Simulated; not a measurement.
# Timings for Si2H4O2Cl2: PBE, CCSD(T) and more

Si2H4O2Cl2 (SMILES O[Si](O)(Cl)[SiH2]Cl) has 10 atoms, and is taken here as neutral and with spin multiplicity 1. A run at the CCSD(T)/def2-TZVPP level (286 basis functions) took 4.0 s, on one NVIDIA H100 GPU and 2 threads of an AMD EPYC 7R13 (Zen 3). Every run below took under ten seconds.

Neighbour distances include: Si–Cl 2.06 to 2.07 Å, Si–Si 2.33 Å, Si–O 1.62 to 1.63 Å, Si–H 1.48 Å. Single points, computed with an electronic-structure code. Each one ran with one NVIDIA H100 GPU and 2 threads of an AMD EPYC 7R13 (Zen 3).

| Method | Basis | Energy (hartree) | Correlation energy (hartree) | HOMO–LUMO gap (eV) | Dipole (D) | Wall time | Notes |
| --- | --- | --- | --- | --- | --- | --- | --- |
| PBE-D4 | def2-TZVPP (286 functions) | −1651.74598 | – | 5.38 | 1.41 | 2.2 s | also forces |
| r²SCAN-D4 | def2-TZVPP (286 functions) | −1652.39327 | – | 5.98 | 1.44 | 3.0 s | also forces |
| B3LYP-D4 | def2-TZVPP (286 functions) | −1652.65981 | – | 7.12 | 1.38 | 2.2 s | also forces |
| PBE0-D4 | def2-TZVPP (286 functions) | −1651.87693 | – | 7.49 | – | 2.1 s |  |
| ωB97X-V | def2-TZVPP (286 functions) | −1652.29454 | – | 11.88 | – | 2.6 s |  |
| B2PLYP | def2-TZVPP (286 functions) | −1651.97834 | – | – | – | 2.4 s | 22 frozen orbitals |
| MP2 | def2-QZVPP (514 functions) | −1650.50124 | −1.18838 | – | – | 3.0 s | 22 frozen orbitals |
| CCSD(T) | def2-TZVPP (286 functions) | −1650.45106 | −1.18938 | – | – | 4.0 s | 22 frozen orbitals |

No ratio to PBE-D4/def2-TZVPP is drawn for the higher levels, because of different settings or a GPU on a shared host.

The CCSD(T)/def2-TZVPP run was launched with `dft run in.yaml --threads 2 --pin off --events-out ev --progress --plain --max-ram 22528MiB --backend cuda --devices 0, --max-vram 18GiB`.

Times are wall-clock times, each measured once on a host shared with other jobs, which makes it rough. Other jobs may have used the GPU too. The times of the program are those of a development build of December 2026. Unless noted, its times include a search for a lower state from other starts. The results hold for the settings shown, and need not be converged.
